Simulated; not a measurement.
# What r²SCAN and CCSD(T) cost for CH8BNSe

CH8BNSe (SMILES C[NH2+][BH2-][SeH]) has 12 atoms, and is taken here as neutral and with spin multiplicity 1. A run at the CCSD(T)/def2-SVP level (114 basis functions) took 11 s, on 2 threads of an Intel Xeon Platinum 8488C (Sapphire Rapids).

Neighbour distances include: B–Se 2.04 Å, C–N 1.47 Å, B–N 1.63 Å, Se–H 1.47 Å. Single points, run with an electronic-structure code. Each run used 2 threads of an Intel Xeon Platinum 8488C (Sapphire Rapids).
- MP2 (def2-TZVPP, 253 functions; 12 frozen orbitals): 6.6 s; energy −2522.38237 hartree, correlation energy −0.80791 hartree
- CCSD(T) (def2-SVP, 114 functions; 12 frozen orbitals): 11 s; energy −2521.88115 hartree, correlation energy −0.73856 hartree

No ratio is drawn from the two times, since the runs differ in settings.

Another geometry was used too. Neighbour distances include: B–Se 2.07 Å, C–N 1.46 Å, B–N 1.62 Å, Se–H 1.43 Å. Single point, computed with an electronic-structure code. Settings: def2-SVP (114 functions); no search from other starts. r²SCAN-D4 took 1.3 s on 2 threads of an Intel Xeon Platinum 8488C (Sapphire Rapids). Result: energy −2523.63640 hartree.

The CCSD(T)/def2-SVP run was launched with `dft run input.yaml --threads 2 --pin off --max-ram 4350MiB --events-out events.jsonl --progress --plain --runs-dir runs`.

Times are wall-clock times, each measured once on a shared host, where other jobs can slow it. The times of the program are those of a development build of December 2026. Unless noted, its times include a search for a lower state from other starts. The results hold for the settings shown, and need not be converged.
